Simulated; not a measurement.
# CNb at 10 levels of theory: results, times and hardware

CNb has 2 atoms, and is taken here with a charge of +1 and with spin multiplicity 3, which need not be its ground state. A run at the CCSD(T)/def2-QZVPP level (138 basis functions) finished in 21 s, on one NVIDIA H100 GPU and 2 threads of an AMD EPYC 7R13 (Zen 3). Every run below took under a minute.

Neighbour distances: Nb–C 1.69 Å. Single points, computed with an electronic-structure code. Settings: def2-QZVPP (138 functions); unrestricted; core potential.

| Method | Energy (hartree) | Correlation energy (hartree) | Wall time | Hardware | Notes |
| --- | --- | --- | --- | --- | --- |
| BLYP | −94.57991 | – | 8.0 s | 1 × NVIDIA H100 + 2 threads, AMD EPYC 7R13 (Zen 3) |  |
| PBE | −94.57991 | – | 6.0 s | 1 × NVIDIA H100 + 2 threads, AMD EPYC 7R13 (Zen 3) |  |
| B97M-V | −94.61600 | – | 11 s | 1 × NVIDIA H100 + 2 threads, AMD EPYC 7R13 (Zen 3) |  |
| r²SCAN | −94.61433 | – | 8.0 s | 1 × NVIDIA H100 + 2 threads, AMD EPYC 7R13 (Zen 3) |  |
| HF | −93.83672 | – | 25 s | 1 thread, AMD EPYC 7R13 (Zen 3) |  |
| B3LYP | −94.62574 | – | 8.5 s | 1 × NVIDIA H100 + 2 threads, AMD EPYC 7R13 (Zen 3) |  |
| PBE0 | −94.54927 | – | 8.5 s | 1 × NVIDIA H100 + 2 threads, AMD EPYC 7R13 (Zen 3) |  |
| ωB97M-V | −94.50473 | – | 10 s | 1 × NVIDIA H100 + 2 threads, AMD EPYC 7R13 (Zen 3) |  |
| B2PLYP | −94.42305 | – | 8.0 s | 1 × NVIDIA H100 + 2 threads, AMD EPYC 7R13 (Zen 3) | 5 frozen orbitals |
| CCSD(T) | −94.11199 | −0.28185 | 21 s | 1 × NVIDIA H100 + 2 threads, AMD EPYC 7R13 (Zen 3) | 5 frozen orbitals |

No ratio to PBE is drawn for the higher levels, because of searches for a lower state. Some correlated runs don't start from the lowest Hartree–Fock determinant. ⟨S²⟩ of the unrestricted determinant reaches 2.49, against 2.00 for a pure spin state. The T1 diagnostic reaches 0.074, so coupled cluster is less dependable here than usual.

The CCSD(T) run was launched with `dft run in.yaml --threads 2 --pin off --events-out ev --progress --plain --max-ram 24576MiB --backend cuda --devices 0, --max-vram 18GiB`.

Times are wall-clock times, each measured once on a shared host, where other jobs can slow it. Other jobs may have used the GPU too. The times of the program are those of a development build of December 2026. Unless noted, its times include a search for a lower state from other starts. The results hold for the settings shown, and need not be converged.
